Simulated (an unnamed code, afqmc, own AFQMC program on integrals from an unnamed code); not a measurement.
# VNH2: results and run times by method

VNH2 has 4 atoms, and is taken here with a charge of +1 and with spin multiplicity 8, which need not be its ground state. A run at the CCSD(T)/def2-QZVPP level (210 basis functions) finished in 49 s in the unnamed code, on one NVIDIA H100 GPU and 1 thread of an AMD EPYC 7R13 (Zen 3).

Neighbour distances: V–N 2.19 Å, N–H 1.02 Å. Single points, run with the unnamed code. Settings: unrestricted.

| Method | Basis | Energy (hartree) | Correlation energy (hartree) | Wall time | Hardware | Notes |
| --- | --- | --- | --- | --- | --- | --- |
| LDA | def2-SVP (55 functions) | −996.46662 | – | 8.5 s | 1 thread, Arm Neoverse V1 |  |
| PBE | def2-SVP (55 functions) | −998.80974 | – | 19 s | 1 thread, Arm Neoverse V1 |  |
| r²SCAN | def2-SVP (55 functions) | −999.06121 | – | 52 s | 1 thread, Arm Neoverse V1 |  |
| HF | def2-SVP (55 functions) | −997.81283 | – | 3.5 s | 1 thread, Arm Neoverse V1 |  |
| B3LYP | def2-SVP (55 functions) | −999.12498 | – | 7.5 s | 1 thread, Arm Neoverse V1 |  |
| PBE0 | def2-SVP (55 functions) | −998.84859 | – | 7.5 s | 1 thread, Arm Neoverse V1 |  |
| ωB97M-V | def2-SVP (55 functions) | −999.01431 | – | 33 s | 1 thread, Arm Neoverse V1 |  |
| B2PLYP | def2-SVP (55 functions) | −998.78144 | – | 14 s | 1 thread, Arm Neoverse V1 | 10 frozen orbitals |
| RPA@PBE | def2-SVP (55 functions) | −998.12646 | −0.35365 | 21 s | 1 thread, Arm Neoverse V1 | 10 frozen orbitals |
| CCSD(T) | def2-SVP (55 functions) | −997.99117 | −0.17834 | 43 s | 1 thread, Arm Neoverse V1 | 10 frozen orbitals |
| CCSD(T) | def2-QZVPP (210 functions) | −998.28685 | −0.24903 | 49 s | 1 × NVIDIA H100 + 1 thread, AMD EPYC 7R13 (Zen 3) | 10 frozen orbitals |
| CCSDT(Q) | def2-SVP (55 functions) | −997.99197 | −0.17914 | 1.8 min | 1 thread, Arm Neoverse V1 | 10 frozen orbitals |

No ratio to PBE/def2-SVP is drawn for the higher levels, because of different hardware or settings or searches for a lower state. CCSDT(Q)/def2-SVP lies 0.80 millihartree below CCSD(T)/def2-SVP.

The geometry is the same as above. Single point, run with afqmc (an in-house AFQMC program). Settings: def2-SVP (55 functions); unrestricted; 11 correlated electrons; integrals made beforehand. AFQMC/CISD (phaseless, with the CISD trial state; statistical error 0.06 millihartree) result: energy −997.99152 hartree.

The CCSD(T)/def2-QZVPP run was launched with `dft run in.yaml --threads 1 --pin off --events-out ev --progress --plain --max-ram 24576MiB --backend cuda --devices 0, --max-vram 18GiB`.

Times are wall-clock times, each measured once on a shared host, where other jobs can slow it. Other jobs may have used the GPU too. The times of the unnamed code are those of a development build of December 2026. Unless noted, its times include a search for a lower state from other starts. The results hold for the settings shown, and need not be converged.
